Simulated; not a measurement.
Zn33Se31 at 2 levels of theory: results, times and hardware

The system is a supercell of composition Zn33Se31 with a charge of +2 per cell. A run at the HSE06 level (64 atoms, 1×1×1 shifted k mesh) took 39 s, on one NVIDIA GB200 GPU and 8 threads of an Arm Neoverse V2. Every run below took under a minute.

Cell: 64 atoms, edges of 11.267 Å, angles of 90°, 22.35 Å³ per atom. Single point with forces, populations and analysis of states, run with an electronic-structure code. Settings: plane waves to 420 eV with PAW; a 1×1×1 shifted k mesh; no spin polarisation; symmetry off. HSE06 took 39 s on one NVIDIA GB200 GPU and 8 threads of an Arm Neoverse V2. Result: gap 2.79 eV, largest force 0.201 eV/Å.

Starting cell: 64 atoms, edges of 11.267 Å, angles of 90°, 22.35 Å³ per atom. Its atoms' positions may differ from those above. Relaxation of the atoms, computed with an electronic-structure code. Further output: populations. Settings: plane waves to 420 eV with PAW; a 1×1×1 shifted k mesh; no spin polarisation; symmetry off. PBEsol took 6.2 s on one NVIDIA GB200 GPU and 8 threads of an Arm Neoverse V2. Result: gap 1.95 eV.

The HSE06 run was launched with:
    dft run in.yaml --threads 8 --pin off --max-ram 118750MiB --runs-dir r --events-out ev --progress --plain --backend cuda --devices 0, --max-vram 170GiB

Times are wall-clock times, each measured once on a host shared with other jobs, which makes it rough. Other jobs may have used the GPU too. The program was a development build of December 2026, and later builds may differ in speed. Gaps lie between the cell's highest filled and lowest empty level on the k mesh. The results hold for the settings shown, and need not be converged.
